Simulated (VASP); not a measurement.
# Timings for YTl4: PBE and r²SCAN

The system is a crystal of composition YTl4. A run at the r²SCAN level (5 atoms, 6×6×6 k mesh) needed 9.2 min in VASP, with 1 MPI rank on an Intel Xeon.

Cell: 5 atoms, space group P6/mmm, edges of 5.243, 5.243 and 6.720 Å, angles of 90°, 90° and 120°, 32.00 Å³ per atom. Single points with forces and stress, computed with VASP 6.6.1. Settings: a 6×6×6 k mesh; no spin polarisation. Each one ran with 1 MPI rank on an Intel Xeon.
- PBE (plane waves to 500 eV with PAW (Tl_d, Y_sv)): 2.8 min; no gap, pressure 0.0 GPa
- r²SCAN (plane waves to 550 eV with PAW (Tl_d, Y_sv)): 9.2 min; no gap, pressure −1.6 GPa

No ratio is drawn from the two times, since the runs differ in settings. The time of r²SCAN includes a first step with PBE, which took 2.5 min.

Each step of the r²SCAN run was launched with `mpirun -np 1 vasp_std > vasp.out`.

Times are wall-clock times, each measured once on a shared host, where other jobs can slow it. Results belong to these settings; their convergence is not shown here.
